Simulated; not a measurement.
# C7H16 at 3 levels of theory: results, times and hardware

C7H16 (SMILES CCC(C)C(C)C) has 23 atoms, and is taken here as neutral and with spin multiplicity 3, which need not be its ground state. A run at the B3LYP-D4/def2-TZVP level (313 basis functions) needed 22 s, on 4 threads of an AMD EPYC 9R45 (Zen 5). Every run below took under a minute.

Neighbour distances: C–C 1.52 to 1.54 Å, C–H 1.09 to 1.10 Å. Single points, run with an electronic-structure code. Settings: 3-21G (95 functions); unrestricted. Each run used 1 thread of an Intel Xeon Platinum 8259CL (Cascade Lake).
- SVWN5: 25 s; energy −271.95088 hartree
- MP2 (7 frozen orbitals): 8.4 s; energy −273.13849 hartree, correlation energy −0.64442 hartree

No ratio is drawn from the two times, because of searches for a lower state.

Another geometry was used too. Neighbour distances: C–C 1.53 to 1.55 Å, C–H 1.09 to 1.10 Å. Single point with forces, computed with an electronic-structure code. Settings: def2-TZVP (313 functions); unrestricted. B3LYP-D4 took 22 s on 4 threads of an AMD EPYC 9R45 (Zen 5). Result: energy −276.23076 hartree, dipole 1.39 D.

The B3LYP-D4/def2-TZVP run was launched with `dft run input.yaml --threads 4 --pin off --max-ram 11264MiB --backend cpu --events-out ev --progress --plain --runs-dir out`.

Each time is the wall time of a single run on a host shared with other jobs, which makes it rough. The program was a development build of December 2026, and later builds may differ in speed. Unless noted, its times include a search for a lower state from other starts. Results belong to these settings; their convergence is not shown here.
